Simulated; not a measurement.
# The cost of calculations on Rb2Se3I

The system is a crystal of composition Rb2Se3I. A run at the r²SCAN level (6 atoms, 6×6×4 k mesh) finished in 39 s, on 1 thread of an Arm Neoverse V1. Every run below took under five minutes.

Starting cell: 6 atoms, space group P-3m1, edges of 4.883, 4.883 and 11.884 Å, angles of 90°, 90° and 120°, 40.90 Å³ per atom. Relaxation of cell and atoms, computed with an electronic-structure code. Settings: plane waves to 420 eV with PAW; a 4×4×2 k mesh; no spin polarisation. PBE took 74 s on 1 thread of an Arm Neoverse V1. Result: relaxed volume 52.33 Å³/atom, no gap.

Another cell: 6 atoms, space group P-3m1, edges of 5.438, 5.438 and 10.377 Å, angles of 90°, 90° and 120°, 44.29 Å³ per atom. Single point with forces and stress, computed with an electronic-structure code. Settings: plane waves to 500 eV with PAW; a 6×6×4 k mesh; no spin polarisation. r²SCAN took 39 s on 1 thread of an Arm Neoverse V1. Result: no gap, pressure −0.5 GPa, largest force 0.017 eV/Å.

The r²SCAN run was launched with `dft run input.yaml --threads 1 --pin off --max-ram 2560MiB --backend cpu --events-out ev --progress --plain --runs-dir out`.

Each time is the wall time of a single run on a host shared with other jobs, which makes it rough. The times of the program are those of a development build of December 2026. Results belong to these settings; their convergence is not shown here.
